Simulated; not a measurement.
# How long does CCSDT(Q) take for GeSiN?

GeSiN has 3 atoms, and is taken here as neutral and with spin multiplicity 2. A run at the CCSDT(Q)/cc-pVTZ level (107 basis functions) took 57 s, on one NVIDIA H100 GPU and 2 threads of an AMD EPYC 7R13 (Zen 3). Every run below took under a minute.

Neighbour distances: Ge–N 1.72 Å, Si–N 1.64 Å. Single points, computed with an electronic-structure code. Settings: unrestricted.

| Method | Basis | Energy (hartree) | Correlation energy (hartree) | Wall time | Hardware | Notes |
| --- | --- | --- | --- | --- | --- | --- |
| PBE | cc-pVTZ (107 functions) | −2420.76412 | – | 3.3 s | 1 × NVIDIA H100 + 2 threads, AMD EPYC 7R13 (Zen 3) |  |
| r²SCAN | cc-pVTZ (107 functions) | −2421.21439 | – | 2.8 s | 1 × NVIDIA H100 + 2 threads, AMD EPYC 7R13 (Zen 3) |  |
| HF | cc-pVTZ (107 functions) | −2418.79345 | – | 4.6 s | 1 thread, AMD EPYC 7R13 (Zen 3) |  |
| B3LYP | cc-pVTZ (107 functions) | −2421.34921 | – | 4.9 s | 1 × NVIDIA H100 + 2 threads, AMD EPYC 7R13 (Zen 3) |  |
| PBE0 | cc-pVTZ (107 functions) | −2420.83087 | – | 2.8 s | 1 × NVIDIA H100 + 2 threads, AMD EPYC 7R13 (Zen 3) |  |
| ωB97M-V | cc-pVTZ (107 functions) | −2421.13940 | – | 4.0 s | 1 × NVIDIA H100 + 2 threads, AMD EPYC 7R13 (Zen 3) |  |
| B2PLYP | cc-pVTZ (107 functions) | −2420.71657 | – | 4.4 s | 1 × NVIDIA H100 + 2 threads, AMD EPYC 7R13 (Zen 3) | 20 frozen orbitals |
| MP2 | cc-pVDZ (59 functions) | −2418.97599 | −0.28620 | 4.5 s | 1 thread, Arm Neoverse V1 | 20 frozen orbitals |
| RPA@PBE | cc-pVTZ (107 functions) | −2419.36265 | −0.62018 | 4.0 s | 1 × NVIDIA H100 + 2 threads, AMD EPYC 7R13 (Zen 3) | 20 frozen orbitals |
| CCSD(T) | cc-pVTZ (107 functions) | −2419.19629 | −0.40284 | 16 s | 1 × NVIDIA H100 + 2 threads, AMD EPYC 7R13 (Zen 3) | 20 frozen orbitals |
| CCSDT(Q) | cc-pVTZ (107 functions) | −2419.20029 | −0.40683 | 57 s | 1 × NVIDIA H100 + 2 threads, AMD EPYC 7R13 (Zen 3) | 20 frozen orbitals |

No ratio to PBE/cc-pVTZ is drawn for the higher levels, because of different hardware or settings or searches for a lower state. ⟨S²⟩ of the unrestricted determinant reaches 1.00, against 0.75 for a pure spin state. CCSDT(Q)/cc-pVTZ lies 4.00 millihartree below CCSD(T)/cc-pVTZ. The T1 diagnostic reaches 0.051, so coupled cluster is less dependable here than usual.

The CCSDT(Q)/cc-pVTZ run was launched with `dft run in.yaml --threads 2 --pin off --events-out ev --progress --plain --max-ram 24576MiB --backend cuda --devices 0, --max-vram 18GiB`.

Times are wall-clock times, each measured once on a host shared with other jobs, which makes it rough. Other jobs may have used the GPU too. The program was a development build of December 2026, and later builds may differ in speed. Unless noted, its times include a search for a lower state from other starts. The results hold for the settings shown, and need not be converged.
